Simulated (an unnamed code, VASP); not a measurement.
# TlF at 9 levels of theory: results, times and hardware

The system is a crystal of composition TlF. A run at the G₀W₀@PBE level (2 atoms, 6×6×6 k mesh) took 45 s in the unnamed code, on one NVIDIA H100 GPU and 2 threads of an AMD EPYC 7R13 (Zen 3).

Cell: 2 atoms, space group Fm-3m, edges of 3.898 Å, angles of 120°, 120° and 90°, 20.94 Å³ per atom. Single points, run with the unnamed code. Settings: no spin polarisation.

| Method | Basis | k mesh | Gap (eV) | Pressure (GPa) | Wall time | Hardware | Notes |
| --- | --- | --- | --- | --- | --- | --- | --- |
| PBE | PAW, 420 eV | 10×10×10 | 1.94 | 3.6 | 2.5 s | 2 threads, Arm Neoverse V1 | also forces, stress and bands on a path |
| r²SCAN | PAW, 500 eV | 6×6×6 | 2.27 | 1.2 | 1.9 s | 4 threads, Arm Neoverse N1 | also forces and stress |
| HF | PAW, 420 eV | 6×6×6 | 8.58 | 7.9 | 59 s | 2 threads, Arm Neoverse V1 | also forces, stress and bands on a path |
| HSE06 | PAW, 420 eV | 6×6×6 | 2.86 | 3.0 | 55 s | 2 threads, Arm Neoverse V1 | also forces, stress and bands on a path |
| PBE0 | PAW, 420 eV | 6×6×6 | 3.52 | 2.8 | 52 s | 2 threads, Arm Neoverse V1 | also forces, stress, bands on a path and fields on a grid |
| G₀W₀@HSE06 | PAW, 420 eV | 6×6×6 | 3.69 | – | 52 s | 1 × NVIDIA H100 + 2 threads, AMD EPYC 7R13 (Zen 3) | 229 empty bands; screening to 180 eV; contour deformation |
| G₀W₀@PBE | PAW, 420 eV | 6×6×6 | 3.21 | – | 45 s | 1 × NVIDIA H100 + 2 threads, AMD EPYC 7R13 (Zen 3) | 445 empty bands; screening to 260 eV; contour deformation |
| G₀W₀@PBE0 | PAW, 420 eV | 6×6×6 | 3.90 | – | 45 s | 1 × NVIDIA H100 + 2 threads, AMD EPYC 7R13 (Zen 3) | 229 empty bands; screening to 180 eV; contour deformation |

With matching settings and hardware, HSE06 took about as long as HF. No ratio to HF is drawn for the other higher levels, since the runs differ in hardware or settings. The 3.69 eV of G₀W₀@HSE06 is a quasiparticle gap; its starting point has 2.86 eV.

Starting cell: 2 atoms, space group Fm-3m, edges of 4.022 Å, angles of 60°, 23.00 Å³ per atom. Relaxations of cell and atoms, run with VASP 6.6.1. Settings: an 8×8×8 k mesh; no spin polarisation.

| Method | Basis | Relaxed volume (Å³/atom) | Gap (eV) | Hardware |
| --- | --- | --- | --- | --- |
| LDA | PAW (F, Tl_d), 600 eV | 19.72 | 1.53 | 1 MPI rank, Intel Xeon Platinum 8488C (Sapphire Rapids) |
| r²SCAN | PAW (F, Tl_d), 660 eV | 21.50 | 2.37 | 1 MPI rank, AMD EPYC 7R13 (Zen 3) |

Starting cell: 2 atoms, space group Fm-3m, edges of 3.936 Å, angles of 60°, 21.55 Å³ per atom. Relaxation of cell and atoms, computed with VASP 6.6.1. Settings: plane waves to 600 eV with PAW (F, Tl_d); a 6×6×6 k mesh; no spin polarisation; HSE06 with 4 MPI ranks on an Intel Xeon Platinum 8488C (Sapphire Rapids). Result: relaxed volume 22.60 Å³/atom, gap 3.17 eV.

Each step of the HSE06 (VASP) run was launched with `mpirun -np 4 vasp_std > vasp.out`.

Times are wall-clock times, each measured once on a host shared with other jobs, which makes it rough. Other jobs may have used the GPU too. The times of the unnamed code are those of a development build of December 2026. Gaps are read on the k mesh, which can miss the band edges. The results hold for the settings shown, and need not be converged.
